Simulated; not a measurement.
Timings for SiNHO: PBE, CCSDT(Q) and more

SiNHO has 4 atoms, and is taken here with a charge of +1 and with spin multiplicity 4, which need not be its ground state. A run at the CCSDT(Q)/cc-pVTZ level (108 basis functions) took 1.8 min, on one NVIDIA H100 GPU and 2 threads of an AMD EPYC 7R13 (Zen 3). Every run below took under five minutes.

Neighbour distances: Si–N 1.78 Å, N–O 1.19 Å, Si–H 1.52 Å. Single points, computed with an electronic-structure code.

Method    Basis                       Energy (hartree)  Correlation energy (hartree)  Wall time  Hardware                                            Notes
PBE       cc-pVTZ (108 functions)     −419.37165        –                             3.5 s      1 × NVIDIA H100 + 2 threads, AMD EPYC 7R13 (Zen 3)  unrestricted
r²SCAN    cc-pVTZ (108 functions)     −419.56099        –                             3.9 s      1 × NVIDIA H100 + 2 threads, AMD EPYC 7R13 (Zen 3)  unrestricted
HF        cc-pVTZ (108 functions)     −418.44373        –                             7.0 s      1 thread, AMD EPYC 7R13 (Zen 3)                     unrestricted
B3LYP     cc-pVTZ (108 functions)     −419.66181        –                             4.7 s      1 × NVIDIA H100 + 2 threads, AMD EPYC 7R13 (Zen 3)  unrestricted
PBE0      cc-pVTZ (108 functions)     −419.38101        –                             4.5 s      1 × NVIDIA H100 + 2 threads, AMD EPYC 7R13 (Zen 3)  unrestricted
ωB97M-V   cc-pVTZ (108 functions)     −419.58355        –                             8.0 s      1 × NVIDIA H100 + 2 threads, AMD EPYC 7R13 (Zen 3)  unrestricted
B2PLYP    cc-pVTZ (108 functions)     −419.43554        –                             9.0 s      1 × NVIDIA H100 + 2 threads, AMD EPYC 7R13 (Zen 3)  7 frozen orbitals; unrestricted
MP2       cc-pVDZ (51 functions)      −418.78143        −0.39089                      2.4 s      1 thread, Arm Neoverse V2                           no frozen orbitals; unrestricted; also forces
RPA@PBE   cc-pVTZ (108 functions)     −419.19327        −0.79565                      6.0 s      1 × NVIDIA H100 + 2 threads, AMD EPYC 7R13 (Zen 3)  7 frozen orbitals; unrestricted
CCSD(T)   cc-pVTZ (108 functions)     −418.95762        −0.51389                      6.5 s      1 × NVIDIA H100 + 2 threads, AMD EPYC 7R13 (Zen 3)  7 frozen orbitals; unrestricted
CCSD(T)   def2-QZVPP (214 functions)  −419.00522        −0.54462                      81 s       4 threads, Arm Neoverse V1                          7 frozen orbitals; unrestricted
CCSDT     6-31G (33 functions)        −418.54889        −0.30446                      73 s       1 thread, Arm Neoverse V2                           no frozen orbitals; restricted open-shell
CCSDT(Q)  cc-pVTZ (108 functions)     −418.96115        −0.51741                      1.8 min    1 × NVIDIA H100 + 2 threads, AMD EPYC 7R13 (Zen 3)  7 frozen orbitals; unrestricted

No ratio to PBE/cc-pVTZ is drawn for the higher levels, because of different hardware or settings or searches for a lower state. CCSDT(Q)/cc-pVTZ lies 3.53 millihartree below CCSD(T)/cc-pVTZ.

The CCSDT(Q)/cc-pVTZ run was launched with:
    dft run in.yaml --threads 2 --pin off --events-out ev --progress --plain --max-ram 15360MiB --backend cuda --devices 0, --max-vram 18GiB

Each time is the wall time of a single run on a host shared with other jobs, which makes it rough. Other jobs may have used the GPU too. The times of the program are those of a development build of December 2026. Unless noted, its times include a search for a lower state from other starts. The results hold for the settings shown, and need not be converged.
